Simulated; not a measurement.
# SeO: results and run times by method

SeO has 2 atoms, and is taken here as neutral and with spin multiplicity 1. A run at the CCSDT(Q)/cc-pVTZ level (73 basis functions) finished in 48 s, on 1 thread of an Arm Neoverse V1.

Neighbour distances: Se–O 1.63 Å. Single points, run with an electronic-structure code. Each run used 1 thread of an Arm Neoverse V1.

| Method | Basis | Energy (hartree) | Correlation energy (hartree) | Dipole (D) | Wall time | Notes |
| --- | --- | --- | --- | --- | --- | --- |
| BLYP | cc-pVTZ (73 functions) | −2476.82956 | – | – | 7.5 s | unrestricted |
| PBE | cc-pVTZ (73 functions) | −2476.35712 | – | – | 6.5 s | unrestricted |
| B97M-V | cc-pVTZ (73 functions) | −2476.32059 | – | – | 27 s | unrestricted |
| r²SCAN | cc-pVTZ (73 functions) | −2476.73960 | – | 1.96 | 20 s | unrestricted; also forces |
| HF | cc-pVTZ (73 functions) | −2474.71713 | – | – | 4.8 s | unrestricted |
| B3LYP | cc-pVTZ (73 functions) | −2476.82072 | – | – | 8.5 s | unrestricted |
| PBE0 | cc-pVTZ (73 functions) | −2476.41952 | – | 2.08 | 8.0 s | unrestricted; also forces |
| ωB97M-V | cc-pVTZ (73 functions) | −2476.62692 | – | 2.23 | 31 s | unrestricted; also forces |
| B2PLYP | cc-pVTZ (73 functions) | −2476.32838 | – | – | 11 s | 15 frozen orbitals; unrestricted |
| RPA@PBE | cc-pVTZ (73 functions) | −2475.26974 | −0.59011 | – | 10 s | 15 frozen orbitals; unrestricted |
| CCSD(T) | cc-pVTZ (73 functions) | −2475.15194 | −0.48511 | – | 7.0 s | 10 frozen orbitals |
| CCSD(T) | def2-QZVPP (146 functions) | −2475.13131 | −0.45213 | – | 20 s | 15 frozen orbitals |
| CCSDT(Q) | cc-pVTZ (73 functions) | −2475.09895 | −0.43212 | – | 48 s | 15 frozen orbitals |

No ratio to PBE/cc-pVTZ is drawn for the higher levels, because of different settings or searches for a lower state. ⟨S²⟩ of the unrestricted determinant reaches 1.04, against 0.00 for a pure spin state.

The CCSDT(Q)/cc-pVTZ run was launched with `dft run in.yaml --threads 1 --pin off --events-out ev --progress --plain --max-ram 2393MiB`.

Each time is the wall time of a single run on a shared host, where other jobs can slow it. The program was a development build of December 2026, and later builds may differ in speed. Unless noted, its times include a search for a lower state from other starts. The results hold for the settings shown, and need not be converged.
